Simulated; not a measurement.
# Mg3Te at 3 levels of theory: results, times and hardware

The system is a crystal of composition Mg3Te. A run at the r²SCAN level (4 atoms, 9×9×9 k mesh) took 24 s, on 2 threads of an AMD EPYC 7571.

Cell: 4 atoms, space group I4/mmm, edges of 6.088 Å, angles of 138.9°, 138.9° and 59.6°, 24.18 Å³ per atom. Single points with forces and stress, run with an electronic-structure code. Settings: a 9×9×9 k mesh; no spin polarisation.

| Method | Basis | Gap (eV) | Pressure (GPa) | Wall time | Hardware | Notes |
| --- | --- | --- | --- | --- | --- | --- |
| LDA | all-electron LAPW | none | −2.3 | 14 s | 2 threads, Arm Neoverse V2 | also bands on a path |
| PBE | all-electron LAPW | none | 0.1 | 15 s | 2 threads, Arm Neoverse V2 | also bands on a path |
| r²SCAN | PAW, 500 eV | none | −0.8 | 24 s | 2 threads, AMD EPYC 7571 |  |

No ratio to PBE is drawn for r²SCAN, since the runs differ in hardware and settings.

The r²SCAN run was launched with `dft run input.yaml --threads 2 --pin off --max-ram 5632MiB --backend cpu --events-out ev --progress --plain --runs-dir out`.

Each time is the wall time of a single run on a host shared with other jobs, which makes it rough. The times of the program are those of a development build of December 2026. Results belong to these settings; their convergence is not shown here.
